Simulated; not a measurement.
# What r²SCAN and PBE0 cost for GePNH3F

GePNH3F (SMILES [F][Ge-]=[NH+]P) has 7 atoms, and is taken here as neutral and with spin multiplicity 3, which need not be its ground state. A run at the PBE0/def2-TZVPD level (201 basis functions) needed 7.8 s, on 2 threads of an Intel Xeon 6975P-C (Granite Rapids). Every run below took under ten seconds.

Neighbour distances include: Ge–F 1.77 Å, Ge–N 1.83 Å, P–N 1.73 Å, P–H 1.43 to 1.44 Å. Single point, computed with an electronic-structure code. Settings: def2-TZVPD (201 functions); unrestricted. PBE0 took 7.8 s on 2 threads of an Intel Xeon 6975P-C (Granite Rapids). Result: energy −2574.21806 hartree.

Another geometry was used too. Neighbour distances include: Ge–F 1.82 Å, Ge–N 1.84 Å, P–N 1.73 Å, P–H 1.40 Å. Single point, run with an electronic-structure code. Settings: def2-SVP (93 functions); unrestricted; no search from other starts. r²SCAN-D4 took 1.5 s on 2 threads of an Intel Xeon 6975P-C (Granite Rapids). Result: energy −2574.08610 hartree.

The PBE0/def2-TZVPD run was launched with `dft run input.yaml --threads 2 --pin off --max-ram 4350MiB --events-out events.jsonl --progress --plain --runs-dir runs`.

Each time is the wall time of a single run on a host shared with other jobs, which makes it rough. The program was a development build of December 2026, and later builds may differ in speed. Unless noted, its times include a search for a lower state from other starts. Results belong to these settings; their convergence is not shown here.
